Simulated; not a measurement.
# The cost of calculations on Ga35AlN36

The system is a supercell of composition Ga35AlN36 with a charge of +1 per cell. A run at the HSE06 level (72 atoms, 1×1×1 shifted k mesh) took 69 s, on one NVIDIA H100 GPU and 4 threads of an AMD EPYC 7R13 (Zen 3), building on an earlier run. Every run below took under five minutes.

Cell: 72 atoms, edges of 9.656, 9.656 and 10.487 Å, angles of 90°, 90° and 120°, 11.76 Å³ per atom. Single points with forces, computed with an electronic-structure code. Settings: spin-polarised; total moment held. Each run used one NVIDIA H100 GPU and 4 threads of an AMD EPYC 7R13 (Zen 3).
- PBE (plane waves to 420 eV with PAW (an earlier set); 2×2×2 shifted mesh; started from an earlier run; also populations, field gradients and analysis of states): 19 s; no gap, largest force 0.102 eV/Å, net moment 1.00 μB
- r²SCAN (plane waves to 500 eV with PAW (an earlier set); 2×2×2 shifted mesh): 6.5 s; no gap, largest force 0.105 eV/Å, net moment 1.00 μB
- HSE06 (plane waves to 420 eV with PAW (an earlier set); 1×1×1 shifted mesh; started from an earlier run; also populations, field gradients and analysis of states): 69 s; gap 0.34 eV, largest force 0.118 eV/Å, net moment 1.00 μB

No ratio to PBE is drawn for r²SCAN or HSE06, since the runs differ in settings. At one k point in this cell, the results of HSE06 may be off.

Each time is the wall time of a single run on a shared host, where other jobs can slow it. Other jobs may have used the GPU too. The program was a development build of December 2026, and later builds may differ in speed. With spin, its times can include a search for a lower state. Gaps lie between the cell's highest filled and lowest empty level on the k mesh. The 1×1×1 mesh is coarse, and a denser one would cost more. Results belong to these settings; their convergence is not shown here.
